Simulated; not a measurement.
# Timings for TaNH2SF2: LDA, CCSD(T) and more

TaNH2SF2 (SMILES [NH2][Ta]([F])([F])=[S]) has 7 atoms, and is taken here as neutral and with spin multiplicity 1. A run at the CCSD(T)/def2-TZVPP level (219 basis functions) needed 2.6 min, on 4 threads of an Arm Neoverse V2.

Neighbour distances: Ta–S 2.16 Å, Ta–F 1.87 Å, Ta–N 1.95 Å, N–H 1.01 Å. Single points, computed with an electronic-structure code. Settings: core potential. Each run used 4 threads of an Arm Neoverse V2.

| Method | Basis | Energy (hartree) | Correlation energy (hartree) | HOMO–LUMO gap (eV) | Dipole (D) | Wall time | Notes |
| --- | --- | --- | --- | --- | --- | --- | --- |
| LDA | def2-TZVPP (219 functions) | −708.06278 | – | 3.91 | – | 1.1 s |  |
| revPBE-D4 | def2-TZVPP (219 functions) | −711.16845 | – | 3.97 | – | 1.8 s |  |
| B97M-V | def2-TZVPP (219 functions) | −711.06918 | – | 4.46 | – | 8.5 s |  |
| r²SCAN-D4 | def2-TZVPP (219 functions) | −711.14685 | – | 4.37 | 3.76 | 4.5 s | also forces |
| HF | def2-SVP (102 functions) | −708.30374 | – | – | – | 1.1 s |  |
| HSE06-D4 | def2-TZVPP (219 functions) | −710.82414 | – | 5.17 | – | 2.7 s |  |
| PBE0-D4 | def2-TZVPP (219 functions) | −710.84313 | – | 5.95 | – | 2.6 s |  |
| ωB97X-V | def2-TZVPP (219 functions) | −711.05985 | – | 10.36 | – | 7.5 s |  |
| PBE-QIDH | def2-TZVPP (219 functions) | −710.63132 | – | – | – | 4.7 s | 8 frozen orbitals |
| MP2 | def2-QZVPP (382 functions) | −710.23922 | −1.42404 | – | – | 11 s | 8 frozen orbitals |
| RPA@PBE | def2-TZVPP (219 functions) | −710.63330 | −1.92976 | – | – | 4.6 s | 8 frozen orbitals |
| CCSD(T) | def2-TZVPP (219 functions) | −710.13578 | −1.34429 | – | – | 2.6 min | 8 frozen orbitals |

At the same numerical settings on the same kind of machine, PBE-QIDH/def2-TZVPP took about 4.5 times as long as LDA/def2-TZVPP, RPA@PBE/def2-TZVPP about 4.3 times and CCSD(T)/def2-TZVPP about 150 times. No ratio to LDA/def2-TZVPP is drawn for r²SCAN-D4/def2-TZVPP or MP2/def2-QZVPP, since the runs differ in settings.

The CCSD(T)/def2-TZVPP run was launched with `dft run in.yaml --threads 4 --pin off --events-out ev --progress --plain --max-ram 10444MiB`.

Times are wall-clock times, each measured once on a host shared with other jobs, which makes it rough. The times of the program are those of a development build of December 2026. Unless noted, its times include a search for a lower state from other starts. The results hold for the settings shown, and need not be converged.
